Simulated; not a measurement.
# What HF and r²SCAN cost for C4H5AlN2

C4H5AlN2 (SMILES N#C[CH2][AlH][CH2]C#N) has 12 atoms, and is taken here as neutral and with spin multiplicity 1. A run at the r²SCAN-D4/def2-SVP level (127 basis functions) took 2.2 s, on 2 threads of an Intel Xeon Platinum 8375C (Ice Lake). Every run below took under ten seconds.

Neighbour distances include: Al–C 2.01 Å, C–N 1.15 Å, C–C 1.43 to 1.44 Å, Al–H 1.53 Å. Single points, run with an electronic-structure code. Hardware for each run: 2 threads of an Intel Xeon Platinum 8375C (Ice Lake).
- r²SCAN-D4 (def2-SVP, 127 functions; no search from other starts): 2.2 s; energy −506.87341 hartree, HOMO–LUMO gap 5.06 eV
- HF (STO-3G, 44 functions): 0.34 s; energy −499.01248 hartree

No cost ratio is given, since the runs differ in settings.

The r²SCAN-D4/def2-SVP run was launched with `dft run input.yaml --threads 2 --pin off --max-ram 5220MiB --events-out events.jsonl --progress --plain --runs-dir runs`.

Each time is the wall time of a single run on a host shared with other jobs, which makes it rough. The program was a development build of December 2026, and later builds may differ in speed. Unless noted, its times include a search for a lower state from other starts. Results belong to these settings; their convergence is not shown here.
